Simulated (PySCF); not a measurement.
# Timings for C11H12O2: B97-2 and PBE0

C11H12O2 (SMILES O=C1CCCc2cccc(CO)c21) has 25 atoms, and is taken here as neutral and with spin multiplicity 1. An NMR calculation at the PBE0/pcSseg-1 level (281 basis functions) took 87 s in PySCF, on 2 threads of an Intel Xeon Platinum 8259CL (Cascade Lake).

Neighbour distances: C–O 1.22 to 1.39 Å, C–C 1.39 to 1.52 Å, O–H 0.97 Å, C–H 1.09 to 1.11 Å. NMR calculations, computed with PySCF 2.14.0 (with in-house routines). Settings: pcSseg-1 (281 functions); density fitting. Hardware for each run: 2 threads of an Intel Xeon Platinum 8259CL (Cascade Lake).

| Method | Mean C shielding (ppm) | Mean H shielding (ppm) | HOMO–LUMO gap (eV) | Wall time | Notes |
| --- | --- | --- | --- | --- | --- |
| B97-2 | 74.6 | 27.20 | 4.97 | 63 s |  |
| PBE0 | 73.1 | 27.07 | 5.28 | 87 s | also field gradients and fields on a grid |

No cost ratio is given, since the runs differ in settings.

Times are wall-clock times, each measured once on a shared host, where other jobs can slow it. Results belong to these settings; their convergence is not shown here.
